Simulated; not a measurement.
# Timings for NbN2H3Cl2: r²SCAN0 and PBE0

NbN2H3Cl2 has 8 atoms, and is taken here with a charge of +1 and with spin multiplicity 2. A run at the PBE0/def2-TZVPD level (233 basis functions) finished in 72 s, on 2 threads of an Arm Neoverse V2. Every run below took under five minutes.

Neighbour distances: Nb–Cl 2.32 Å, Nb–N 1.73 to 1.94 Å, N–H 1.02 Å. Single point, computed with an electronic-structure code. Settings: def2-TZVPD (233 functions); unrestricted; core potential. PBE0 took 72 s on 2 threads of an Arm Neoverse V2. Result: energy −1088.16528 hartree.

Another geometry was used too. Neighbour distances: Nb–Cl 2.59 Å, Nb–N 1.94 to 2.18 Å, N–H 1.13 Å. The geometry need not be a minimum. Single point with forces, run with an electronic-structure code. Settings: def2-TZVPP (244 functions); unrestricted; core potential. r²SCAN0 took 92 s on 4 threads of an Arm Neoverse V2. Result: energy −1088.34439 hartree.

⟨S²⟩ of the unrestricted determinant reaches 1.26, against 0.75 for a pure spin state.

The PBE0/def2-TZVPD run was launched with `dft run input.yaml --threads 2 --pin off --max-ram 5220MiB --events-out events.jsonl --progress --plain --runs-dir runs`.

Times are wall-clock times, each measured once on a shared host, where other jobs can slow it. The times of the program are those of a development build of December 2026. Unless noted, its times include a search for a lower state from other starts. The results hold for the settings shown, and need not be converged.
